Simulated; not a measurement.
Si4H4 at 2 levels of theory: results, times and hardware

Si4H4 has 8 atoms, and is taken here as neutral and with spin multiplicity 1. A run at the r²SCAN-D4/def2-SVP level (92 basis functions) needed 5.7 s, on 1 thread of an Intel Xeon at 2.5 GHz (Skylake/Cascade Lake). Every run below took under ten seconds.

Neighbour distances: Si–Si 2.17 to 2.28 Å, Si–H 1.48 to 1.51 Å. Single points, computed with an electronic-structure code. Each run used 1 thread of an Intel Xeon at 2.5 GHz (Skylake/Cascade Lake).

Method     Basis                    Energy (hartree)  Wall time  Notes
r²SCAN-D4  def2-SVP (92 functions)  −1159.71990       5.7 s      no search from other starts
HF         STO-3G (40 functions)    −1144.41984       1.8 s

No ratio is drawn from the two times, since the runs differ in settings.

The r²SCAN-D4/def2-SVP run was launched with:
    dft run input.yaml --threads 1 --pin off --max-ram 2610MiB --events-out events.jsonl --progress --plain --runs-dir runs

Each time is the wall time of a single run on a host shared with other jobs, which makes it rough. The times of the program are those of a development build of December 2026. Unless noted, its times include a search for a lower state from other starts. Results belong to these settings; their convergence is not shown here.
